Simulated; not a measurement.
# Timings for C3H7NOSi: LDA, CCSD(T) and more

C3H7NOSi (SMILES C=NC1(C)O[SiH2]1) has 13 atoms, and is taken here as neutral and with spin multiplicity 1. A run at the CCSD(T)/def2-TZVPP level (295 basis functions) needed 21 min, on 4 threads of an Arm Neoverse V1.

Neighbour distances include: Si–O 1.66 Å, Si–C 1.82 Å, C–O 1.49 Å, C–N 1.26 to 1.41 Å. Single points, run with an electronic-structure code. Hardware for each run: 4 threads of an Arm Neoverse V1.

| Method | Basis | Energy (hartree) | Correlation energy (hartree) | HOMO–LUMO gap (eV) | Dipole (D) | Wall time | Notes |
| --- | --- | --- | --- | --- | --- | --- | --- |
| LDA | def2-TZVPP (295 functions) | −534.83050 | – | 3.89 | – | 2.0 s |  |
| BLYP-D4 | def2-TZVPP (295 functions) | −538.00711 | – | 4.01 | – | 3.2 s |  |
| B97M-V | def2-TZVPP (295 functions) | −537.96784 | – | 4.53 | – | 15 s |  |
| r²SCAN-D4 | def2-TZVPP (295 functions) | −537.90734 | – | 4.45 | 1.20 | 8.0 s | also forces |
| HSE06-D4 | def2-TZVPP (295 functions) | −537.64618 | – | 5.36 | – | 5.5 s |  |
| LC-ωPBE | def2-TZVPP (295 functions) | −537.81324 | – | 10.93 | – | 4.1 s |  |
| PBE0-D4 | def2-TZVPP (295 functions) | −537.66636 | – | 6.13 | – | 5.0 s |  |
| PBE-QIDH | def2-TZVPP (295 functions) | −537.53370 | – | – | – | 11 s | 10 frozen orbitals |
| MP2 | def2-QZVPP (565 functions) | −537.13532 | −1.12817 | – | – | 44 s | 10 frozen orbitals |
| RPA@PBE | def2-TZVPP (295 functions) | −537.62549 | −1.71385 | – | – | 11 s | 10 frozen orbitals |
| CCSD(T) | def2-TZVPP (295 functions) | −537.12853 | −1.14207 | – | – | 21 min | 10 frozen orbitals |

At the same numerical settings on the same kind of machine, PBE-QIDH/def2-TZVPP took about 5.4 times as long as LDA/def2-TZVPP, RPA@PBE/def2-TZVPP about 5.6 times and CCSD(T)/def2-TZVPP about 630 times. No ratio to LDA/def2-TZVPP is drawn for r²SCAN-D4/def2-TZVPP or MP2/def2-QZVPP, since the runs differ in settings.

The CCSD(T)/def2-TZVPP run was launched with `dft run in.yaml --threads 4 --pin off --events-out ev --progress --plain --max-ram 10444MiB`.

Each time is the wall time of a single run on a host shared with other jobs, which makes it rough. The times of the program are those of a development build of December 2026. Unless noted, its times include a search for a lower state from other starts. The results hold for the settings shown, and need not be converged.
